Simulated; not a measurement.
AlSiNH2F2 at 2 levels of theory: results, times and hardware

AlSiNH2F2 (SMILES [F][Al-]1([F])[NH+]=[SiH]1) has 7 atoms, and is taken here as neutral and with spin multiplicity 1. A run at the r²SCAN-D4/def2-SVP level (88 basis functions) finished in 5.1 s, on 1 thread of an Intel Xeon at 2.5 GHz (Skylake/Cascade Lake). Every run below took under ten seconds.

Neighbour distances include: Al–Si 2.40 Å, Al–F 1.65 Å, Si–N 1.70 Å, Al–N 1.87 Å. Single points, computed with an electronic-structure code. Each run used 1 thread of an Intel Xeon at 2.5 GHz (Skylake/Cascade Lake).

Method     Basis                    Energy (hartree)  Wall time  Notes
r²SCAN-D4  def2-SVP (88 functions)  −787.18750        5.1 s      no search from other starts
HF         STO-3G (35 functions)    −775.65688        1.1 s

No cost ratio is given, since the runs differ in settings.

The r²SCAN-D4/def2-SVP run was launched with:
    dft run input.yaml --threads 1 --pin off --max-ram 2610MiB --events-out events.jsonl --progress --plain --runs-dir runs

Each time is the wall time of a single run on a shared host, where other jobs can slow it. The times of the program are those of a development build of December 2026. Unless noted, its times include a search for a lower state from other starts. The results hold for the settings shown, and need not be converged.
